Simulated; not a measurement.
# Timings for K3SbS4: PBE, HSE06 and more

The system is a crystal of composition K3SbS4. A run at the HSE06 level (16 atoms, 2×2×2 k mesh) finished in 70 s, on one NVIDIA H100 GPU and 2 threads of an AMD EPYC 7R13 (Zen 3). Every run below took under five minutes.

Cell: 16 atoms, space group Cmc2_1, edges of 7.818, 7.818 and 7.723 Å, angles of 90°, 90° and 93.4°, 29.45 Å³ per atom. Single points with forces, stress and bands on a path, run with an electronic-structure code. Settings: no spin polarisation. Hardware for each run: one NVIDIA H100 GPU and 2 threads of an AMD EPYC 7R13 (Zen 3).

| Method | Basis | k mesh | Gap (eV) | Pressure (GPa) | Largest force (eV/Å) | Wall time |
| --- | --- | --- | --- | --- | --- | --- |
| PBE | PAW, 420 eV | 4×4×4 | 2.28 | 1.2 | 0.250 | 7.7 s |
| r²SCAN | PAW, 500 eV | 4×4×4 | 2.70 | 0.0 | 0.003 | 14 s |
| HSE06 | PAW, 420 eV | 2×2×2 | 3.39 | 0.1 | 0.174 | 70 s |
| PBE0 | PAW, 420 eV | 2×2×2 | 4.11 | 0.0 | 0.194 | 45 s |

No ratio to PBE is drawn for r²SCAN, HSE06 or PBE0, since the runs differ in settings.

Starting cell: 16 atoms, space group Cmc2_1, edges of 7.940, 7.940 and 7.824 Å, angles of 90°, 90° and 93.3°, 30.77 Å³ per atom. Relaxation of cell and atoms, computed with an electronic-structure code. Settings: plane waves to 500 eV with PAW; a 4×4×4 k mesh; no spin polarisation. r²SCAN took 50 s on one NVIDIA H100 GPU and 2 threads of an AMD EPYC 7R13 (Zen 3). Result: relaxed volume 29.45 Å³/atom, gap 2.70 eV.

Each time is the wall time of a single run on a shared host, where other jobs can slow it. Other jobs may have used the GPU too. The times of the program are those of a development build of December 2026. Gaps are read on the k mesh, which can miss the band edges. Results belong to these settings; their convergence is not shown here.
